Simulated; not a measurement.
# How long does full CI take for LiH2?

LiH2 has 3 atoms, and is taken here as neutral and with spin multiplicity 2. A run at the full CI/aug-cc-pVTZ level (92 basis functions) needed 8.5 s, on 1 thread of an Arm Neoverse V2. Every run below took under a minute.

Neighbour distances: Li–H 1.99 Å. Single points, computed with an electronic-structure code. Each run used 1 thread of an Arm Neoverse V2.

| Method | Basis | Energy (hartree) | Correlation energy (hartree) | Wall time | Notes |
| --- | --- | --- | --- | --- | --- |
| PBE | aug-cc-pVTZ (92 functions) | −8.61792 | – | 4.7 s | unrestricted |
| r²SCAN | aug-cc-pVTZ (92 functions) | −8.64001 | – | 4.9 s | unrestricted |
| HF | aug-cc-pVTZ (92 functions) | −8.55235 | – | 0.24 s | unrestricted |
| B3LYP | aug-cc-pVTZ (92 functions) | −8.66153 | – | 3.6 s | unrestricted |
| PBE0 | aug-cc-pVTZ (92 functions) | −8.62523 | – | 1.4 s | unrestricted |
| ωB97M-V | aug-cc-pVTZ (92 functions) | −8.62067 | – | 4.4 s | unrestricted |
| B2PLYP | aug-cc-pVTZ (92 functions) | −8.62829 | – | 2.1 s | 1 frozen orbital; unrestricted |
| RPA@PBE | aug-cc-pVTZ (92 functions) | −8.65152 | −0.10216 | 7.0 s | 1 frozen orbital; unrestricted |
| SC-NEVPT2(3,8) | def2-TZVP (26 functions) | −8.61797 | – | 0.42 s | restricted open-shell |
| CCSD(T) | aug-cc-pVTZ (92 functions) | −8.59441 | −0.04206 | 5.5 s | 1 frozen orbital; unrestricted |
| CCSDT | aug-cc-pVTZ (92 functions) | −8.59444 | −0.04210 | 35 s | 1 frozen orbital; unrestricted |
| CCSDT(Q) | def2-SVP (19 functions) | −8.57897 | −0.03947 | 0.93 s | no frozen orbitals; restricted open-shell |
| full CI | aug-cc-pVTZ (92 functions) | −8.59443 | – | 8.5 s | 1 frozen orbital; restricted open-shell |

No ratio to PBE/aug-cc-pVTZ is drawn for the higher levels, because of different settings or searches for a lower state.

The full CI/aug-cc-pVTZ run was launched with `dft run in.yaml --threads 1 --pin off --events-out ev --progress --plain --max-ram 2393MiB`.

Times are wall-clock times, each measured once on a shared host, where other jobs can slow it. The times of the program are those of a development build of December 2026. Unless noted, its times include a search for a lower state from other starts. The results hold for the settings shown, and need not be converged.
